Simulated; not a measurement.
# What r²SCAN and CCSD(T) cost for C4H4BrNO

C4H4BrNO (SMILES Cc1ncc(Br)o1) has 11 atoms, and is taken here as neutral and with spin multiplicity 1. A run at the CCSD(T)/def2-SVP level (136 basis functions) finished in 23 s, on 4 threads of an Arm Neoverse V2. Every run below took under a minute.

Neighbour distances include: C–Br 1.86 Å, C–O 1.36 to 1.37 Å, C–N 1.30 to 1.38 Å, C–C 1.36 to 1.48 Å. Single points, run with an electronic-structure code. Hardware for each run: 4 threads of an Arm Neoverse V2.

| Method | Basis | Energy (hartree) | Correlation energy (hartree) | Wall time | Notes |
| --- | --- | --- | --- | --- | --- |
| MP2 | def2-TZVPP (290 functions) | −2856.95579 | −1.34417 | 7.2 s | 15 frozen orbitals |
| CCSD(T) | def2-SVP (136 functions) | −2856.13990 | −1.16995 | 23 s | 15 frozen orbitals |

No cost ratio is given, since the runs differ in settings.

Another geometry was used too. Neighbour distances include: C–Br 1.86 Å, C–O 1.35 Å, C–N 1.30 to 1.36 Å, C–C 1.36 to 1.48 Å. Single point, run with an electronic-structure code. Settings: def2-SVP (136 functions); no search from other starts. r²SCAN-D4 took 1.7 s on 4 threads of an Arm Neoverse V2. Result: energy −2858.26185 hartree.

The CCSD(T)/def2-SVP run was launched with `dft run input.yaml --threads 4 --pin off --max-ram 7830MiB --events-out events.jsonl --progress --plain --runs-dir runs`.

Each time is the wall time of a single run on a host shared with other jobs, which makes it rough. The program was a development build of December 2026, and later builds may differ in speed. Unless noted, its times include a search for a lower state from other starts. The results hold for the settings shown, and need not be converged.
